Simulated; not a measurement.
# Timings for C3H3GaS: HF and r²SCAN

C3H3GaS (SMILES CC#C[S+2]#[Ga-2]) has 8 atoms, and is taken here as neutral and with spin multiplicity 1. A run at the r²SCAN-D4/def2-SVP level (107 basis functions) needed 2.1 s, on 2 threads of an Arm Neoverse V2. Every run below took under ten seconds.

Neighbour distances: Ga–S 2.40 Å, C–S 1.69 Å, C–C 1.21 to 1.45 Å, C–H 1.09 Å. Single points, run with an electronic-structure code. Hardware for each run: 2 threads of an Arm Neoverse V2.
- r²SCAN-D4 (def2-SVP, 107 functions; no search from other starts): 2.1 s; energy −2438.58220 hartree
- HF (STO-3G, 45 functions): 1.6 s; energy −2407.91037 hartree

No ratio is drawn from the two times, since the runs differ in settings.

The r²SCAN-D4/def2-SVP run was launched with `dft run input.yaml --threads 2 --pin off --max-ram 4350MiB --events-out events.jsonl --progress --plain --runs-dir runs`.

Times are wall-clock times, each measured once on a host shared with other jobs, which makes it rough. The times of the program are those of a development build of December 2026. Unless noted, its times include a search for a lower state from other starts. Results belong to these settings; their convergence is not shown here.
